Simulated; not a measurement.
# The cost of calculations on CH7GeNO

CH7GeNO (SMILES [NH2][GeH2][CH2]O) has 11 atoms, and is taken here as neutral and with spin multiplicity 1. A run at the CCSD(T)/def2-TZVPP level (239 basis functions) took 4.8 min, on 4 threads of an Arm Neoverse N1.

Neighbour distances include: Ge–N 1.86 Å, Ge–C 1.97 Å, C–O 1.41 Å, Ge–H 1.54 Å. Single points, run with an electronic-structure code. Each run used 4 threads of an Arm Neoverse N1.

| Method | Basis | Energy (hartree) | Correlation energy (hartree) | HOMO–LUMO gap (eV) | Dipole (D) | Wall time | Notes |
| --- | --- | --- | --- | --- | --- | --- | --- |
| PBE-D4 | def2-TZVPP (239 functions) | −2248.85274 | – | 5.14 | 2.46 | 4.0 s | also forces |
| r²SCAN-D4 | def2-TZVPP (239 functions) | −2249.26666 | – | 5.92 | 2.51 | 7.5 s | also forces |
| PBE0-D4 | def2-TZVPP (239 functions) | −2248.91740 | – | 7.46 | – | 4.9 s |  |
| ωB97M-V | def2-TZVPP (239 functions) | −2249.17579 | – | 11.34 | 2.66 | 18 s | also forces |
| ωB97X-V | def2-TZVPP (239 functions) | −2249.12403 | – | 11.79 | – | 12 s |  |
| B2PLYP | def2-TZVPP (239 functions) | −2248.86663 | – | – | – | 9.0 s | 12 frozen orbitals |
| MP2 | def2-QZVPP (470 functions) | −2247.95023 | −1.21134 | – | – | 41 s | 12 frozen orbitals |
| CCSD(T) | def2-TZVPP (239 functions) | −2247.65151 | −0.96289 | – | – | 4.8 min | 12 frozen orbitals |

On like hardware and at like settings, r²SCAN-D4/def2-TZVPP took about 1.9 times as long as PBE-D4/def2-TZVPP, and ωB97M-V/def2-TZVPP about 4.5 times. No ratio to PBE-D4/def2-TZVPP is drawn for the other higher levels, since the runs differ in settings.

The CCSD(T)/def2-TZVPP run was launched with `dft run in.yaml --threads 4 --pin off --events-out ev --progress --plain --max-ram 10444MiB`.

Times are wall-clock times, each measured once on a shared host, where other jobs can slow it. The times of the program are those of a development build of December 2026. Unless noted, its times include a search for a lower state from other starts. The results hold for the settings shown, and need not be converged.
